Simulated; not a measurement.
What PBE and PBE0 cost for C5H11CoP2

C5H11CoP2 has 19 atoms, and is taken here as neutral and with spin multiplicity 3, which need not be its ground state. A run at the PBE0-D4/def2-TZVP level (340 basis functions) needed 50 s, on 4 threads of an Arm Neoverse V1, building on an earlier run. Every run below took under a minute.

Neighbour distances include: Co–P 2.25 to 2.26 Å, Co–C 2.18 to 2.24 Å, C–C 1.42 Å, P–H 1.42 to 1.43 Å. Single points, run with an electronic-structure code. Settings: unrestricted; no search from other starts. Each one ran with 4 threads of an Arm Neoverse V1.

Method     Basis                      Energy (hartree)  Wall time  Notes
PBE-D4     def2-TZVP (340 functions)  −2261.95526       18 s       started from an earlier run
r²SCAN-D4  def2-TZVP (340 functions)  −2262.57039       39 s       started from an earlier run
HF         STO-3G (72 functions)      −2233.34422       4.8 s
PBE0-D4    def2-TZVP (340 functions)  −2262.01725       50 s       started from an earlier run

No ratio to PBE-D4/def2-TZVP is drawn for r²SCAN-D4/def2-TZVP or PBE0-D4/def2-TZVP, because of a start from an earlier run. ⟨S²⟩ of the unrestricted determinant reaches 3.28, against 2.00 for a pure spin state.

The PBE0-D4/def2-TZVP run was launched with:
    dft run in.yaml --threads 4 --pin off --events-out ev --progress --plain --max-ram 4787MiB

Each time is the wall time of a single run on a shared host, where other jobs can slow it. The times of the program are those of a development build of December 2026. The results hold for the settings shown, and need not be converged.
